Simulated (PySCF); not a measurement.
# The cost of calculations on C5H9FO

C5H9FO (SMILES CC(C)CC(=O)F) has 16 atoms, and is taken here as neutral and with spin multiplicity 1. An NMR calculation at the PBE0/pcSseg-1 level (164 basis functions) finished in 19 s in PySCF, on 1 thread of an AMD EPYC 7R43 (Zen 3). Every run below took under a minute.

Neighbour distances: C–F 1.37 Å, C–O 1.18 Å, C–C 1.49 to 1.53 Å, C–H 1.09 to 1.10 Å. NMR calculation with field gradients, computed with PySCF 2.14.0 (with in-house routines). Settings: pcSseg-1 (164 functions); density fitting. PBE0 took 19 s on 1 thread of an AMD EPYC 7R43 (Zen 3). Result: mean C shielding 128.5 ppm, mean H shielding 30.28 ppm, HOMO–LUMO gap 8.62 eV.

Another geometry was used too. Neighbour distances: C–F 1.39 Å, C–O 1.18 Å, C–C 1.48 to 1.50 Å, C–H 1.05 to 1.15 Å. TDDFT calculation with polarisability and fields on a grid, computed with PySCF 2.14.0 (with in-house routines). Settings: def2-SVPD (218 functions); density fitting. CAM-B3LYP (5 singlets and 2 triplets) took 42 s on 1 thread of an Arm Neoverse V2. Result: lowest singlet excitation 5.71 eV, HOMO–LUMO gap 10.68 eV.

Times are wall-clock times, each measured once on a host shared with other jobs, which makes it rough. The results hold for the settings shown, and need not be converged.
